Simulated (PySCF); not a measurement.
How long does ωB97X take for C3H4F2?

C3H4F2 (SMILES C[CH]C(F)=[F+]) has 9 atoms, and is taken here with a charge of +1 and with spin multiplicity 2. A run at the ωB97X-D3(BJ)/def2-TZVP level (179 basis functions) finished in 24 s in PySCF, on 1 thread of an Arm Neoverse N1. Every run below took under a minute.

Neighbour distances: C–F 1.26 Å, C–C 1.41 to 1.45 Å, C–H 1.10 to 1.11 Å. Single points, computed with PySCF 2.14.0 (with in-house routines). Settings: unrestricted; density fitting. Each run used 1 thread of an Arm Neoverse N1.

Method        Basis                            Energy (hartree)  Wall time
PBE-D3(BJ)    6-311++G(2d,2p) (175 functions)  −315.81410        22 s
ωB97X-D3(BJ)  def2-TZVP (179 functions)        −316.24205        24 s

No ratio is drawn from the two times, since the runs differ in settings.

Each time is the wall time of a single run on a shared host, where other jobs can slow it. Results belong to these settings; their convergence is not shown here.
